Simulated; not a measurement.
What HF and r²SCAN cost for CHGeNSb

CHGeNSb (SMILES [CH]1=[Ge][Sb]=[N]1) has 5 atoms, and is taken here as neutral and with spin multiplicity 2. A run at the r²SCAN-D4/def2-SVP level (91 basis functions) finished in 2.1 s, on 2 threads of an Intel Xeon 6975P-C (Granite Rapids).

Neighbour distances include: Ge–Sb 2.62 Å, Sb–N 2.08 Å, Ge–C 1.93 Å, C–N 1.29 Å. Single points, computed with an electronic-structure code. Settings: unrestricted. Each run used 2 threads of an Intel Xeon 6975P-C (Granite Rapids).

Method     Basis                    Energy (hartree)  Wall time  Notes
r²SCAN-D4  def2-SVP (91 functions)  −2410.34470       2.1 s      no search from other starts; core potential
HF         STO-3G (56 functions)    −8394.76877       3.3 s

No cost ratio is given, since the runs differ in settings. ⟨S²⟩ of the unrestricted determinant reaches 1.42, against 0.75 for a pure spin state.

The r²SCAN-D4/def2-SVP run was launched with:
    dft run input.yaml --threads 2 --pin off --max-ram 4350MiB --events-out events.jsonl --progress --plain --runs-dir runs

Each time is the wall time of a single run on a shared host, where other jobs can slow it. The program was a development build of December 2026, and later builds may differ in speed. Unless noted, its times include a search for a lower state from other starts. Results belong to these settings; their convergence is not shown here.
